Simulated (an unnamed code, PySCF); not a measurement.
# Timings for C2H3Ga: PBE, CCSD(T) and more

C2H3Ga (SMILES C#[C][GaH2]) has 6 atoms, and is taken here as neutral and with spin multiplicity 1. A run at the CCSD(T)/def2-TZVPP level (152 basis functions) took 8.5 s in the unnamed code, on 4 threads of an Arm Neoverse V2.

Neighbour distances: Ga–C 1.92 Å, C–C 1.21 Å, Ga–H 1.56 Å, C–H 1.07 Å. Single points, run with the unnamed code. Hardware for each run: 4 threads of an Arm Neoverse V2.

| Method | Basis | Energy (hartree) | Correlation energy (hartree) | HOMO–LUMO gap (eV) | Dipole (D) | Wall time | Notes |
| --- | --- | --- | --- | --- | --- | --- | --- |
| BLYP-D4 | def2-TZVPP (152 functions) | −2002.86230 | – | 3.87 | – | 0.75 s |  |
| revPBE-D4 | def2-TZVPP (152 functions) | −2002.66239 | – | 4.02 | – | 0.70 s |  |
| B97M-V | def2-TZVPP (152 functions) | −2002.45000 | – | 4.30 | – | 2.5 s |  |
| r²SCAN-D4 | def2-TZVPP (152 functions) | −2002.75260 | – | 4.45 | 0.27 | 1.6 s | also forces |
| HSE06-D4 | def2-TZVPP (152 functions) | −2002.45467 | – | 5.19 | – | 1.0 s |  |
| PBE0-D4 | def2-TZVPP (152 functions) | −2002.46017 | – | 5.96 | – | 0.80 s |  |
| ωB97X-V | def2-TZVPP (152 functions) | −2002.61133 | – | 10.27 | – | 2.5 s |  |
| PBE-QIDH | def2-TZVPP (152 functions) | −2002.10830 | – | – | – | 1.4 s | 11 frozen orbitals |
| MP2 | def2-QZVPP (293 functions) | −2001.52645 | −0.79585 | – | – | 4.2 s | 11 frozen orbitals |
| RPA@PBE | def2-TZVPP (152 functions) | −2001.49185 | −0.85231 | – | – | 1.4 s | 11 frozen orbitals |
| CCSD(T) | def2-TZVPP (152 functions) | −2001.25550 | −0.56872 | – | – | 8.5 s | 11 frozen orbitals |

At the same numerical settings on the same kind of machine, PBE-QIDH/def2-TZVPP took about 0.59 times as long as B97M-V/def2-TZVPP, RPA@PBE/def2-TZVPP about 0.57 times and CCSD(T)/def2-TZVPP about 3.5 times. A ratio under one can come from fewer iterations or a quieter host. No ratio to B97M-V/def2-TZVPP is drawn for PBE0-D4/def2-TZVPP or MP2/def2-QZVPP, because of different settings or a very short run.

The geometry is the same as above. Single points, run with PySCF 2.14.0. Settings: def2-TZVPP (152 functions). Each run used 1 thread of an Arm Neoverse V2.

| Method | Energy (hartree) | Correlation energy (hartree) | HOMO–LUMO gap (eV) | Dipole (D) | Notes |
| --- | --- | --- | --- | --- | --- |
| PBE-D4 | −2002.41487 | – | 3.96 | 0.26 |  |
| r²SCAN-D4 | −2002.75261 | – | 4.45 | 0.28 |  |
| M06-2X | −2002.77238 | – | 7.76 | 0.20 |  |
| B2PLYP | −2002.38179 | – | – | – | 11 frozen orbitals |
| MP2 | −2001.21666 | −0.52987 | – | – | 11 frozen orbitals |

No ratio to PBE-D4 is drawn for the higher levels, since the runs differ in settings.

The CCSD(T)/def2-TZVPP run was launched with `dft run in.yaml --threads 4 --pin off --events-out ev --progress --plain --max-ram 10444MiB`.

Each time is the wall time of a single run on a host shared with other jobs, which makes it rough. The times of the unnamed code are those of a development build of December 2026. Unless noted, its times include a search for a lower state from other starts. Results belong to these settings; their convergence is not shown here.
